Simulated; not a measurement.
# What HF and r²SCAN cost for SnGeH3F

SnGeH3F has 6 atoms, and is taken here as neutral and with spin multiplicity 1. A run at the r²SCAN-D4/def2-SVP level (87 basis functions) finished in 1.2 s, on 1 thread of an Intel Xeon 6975P-C (Granite Rapids). Every run below took under ten seconds.

Neighbour distances: Sn–Ge 3.24 Å, Ge–F 1.78 Å, Sn–H 1.77 to 2.02 Å. Single points, computed with an electronic-structure code. Each run used 1 thread of an Intel Xeon 6975P-C (Granite Rapids).
- r²SCAN-D4 (def2-SVP, 87 functions; no search from other starts; core potential): 1.2 s; energy −2392.62443 hartree, HOMO–LUMO gap 2.68 eV
- HF (STO-3G, 53 functions): 0.48 s; energy −8114.69121 hartree

No ratio is drawn from the two times, since the runs differ in settings.

The r²SCAN-D4/def2-SVP run was launched with `dft run input.yaml --threads 1 --pin off --max-ram 2610MiB --events-out events.jsonl --progress --plain --runs-dir runs`.

Each time is the wall time of a single run on a shared host, where other jobs can slow it. The program was a development build of December 2026, and later builds may differ in speed. Unless noted, its times include a search for a lower state from other starts. The results hold for the settings shown, and need not be converged.
